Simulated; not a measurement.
# Timings for ScS: PBE, CCSD(T) and more

ScS has 2 atoms, and is taken here with a charge of +1 and with spin multiplicity 1. A run at the CCSD(T)/def2-QZVPP level (163 basis functions) took 6.0 s, on one NVIDIA H100 GPU and 2 threads of an AMD EPYC 7R13 (Zen 3). Every run below took under a minute.

Neighbour distances: Sc–S 2.12 Å. Single points, run with an electronic-structure code. Settings: def2-QZVPP (163 functions).

| Method | Energy (hartree) | Correlation energy (hartree) | Wall time | Hardware | Notes |
| --- | --- | --- | --- | --- | --- |
| BLYP | −1158.72808 | – | 2.0 s | 1 × NVIDIA H100 + 2 threads, AMD EPYC 7R13 (Zen 3) | unrestricted |
| PBE | −1158.31380 | – | 3.2 s | 1 × NVIDIA H100 + 2 threads, AMD EPYC 7R13 (Zen 3) | unrestricted |
| B97M-V | −1158.39780 | – | 2.6 s | 1 × NVIDIA H100 + 2 threads, AMD EPYC 7R13 (Zen 3) | unrestricted |
| r²SCAN | −1158.63750 | – | 2.1 s | 1 × NVIDIA H100 + 2 threads, AMD EPYC 7R13 (Zen 3) | unrestricted |
| HF | −1157.10191 | – | 38 s | 1 thread, AMD EPYC 7R13 (Zen 3) | unrestricted |
| B3LYP | −1158.72439 | – | 3.1 s | 1 × NVIDIA H100 + 2 threads, AMD EPYC 7R13 (Zen 3) | unrestricted |
| PBE0 | −1158.36143 | – | 1.8 s | 1 × NVIDIA H100 + 2 threads, AMD EPYC 7R13 (Zen 3) | unrestricted |
| ωB97M-V | −1158.61790 | – | 8.0 s | 1 × NVIDIA H100 + 2 threads, AMD EPYC 7R13 (Zen 3) | unrestricted |
| B2PLYP | −1158.34784 | – | 7.5 s | 1 × NVIDIA H100 + 2 threads, AMD EPYC 7R13 (Zen 3) | 14 frozen orbitals; unrestricted |
| CCSD(T) | −1157.38372 | −0.28796 | 6.0 s | 1 × NVIDIA H100 + 2 threads, AMD EPYC 7R13 (Zen 3) | 14 frozen orbitals |

No ratio to PBE is drawn for the higher levels, because of different settings or searches for a lower state. ⟨S²⟩ of the unrestricted determinant reaches 0.70, against 0.00 for a pure spin state.

The CCSD(T) run was launched with `dft run in.yaml --threads 2 --pin off --events-out ev --progress --plain --max-ram 16896MiB --backend cuda --devices 0, --max-vram 18GiB`.

Times are wall-clock times, each measured once on a host shared with other jobs, which makes it rough. Other jobs may have used the GPU too. The times of the program are those of a development build of December 2026. Unless noted, its times include a search for a lower state from other starts. Results belong to these settings; their convergence is not shown here.
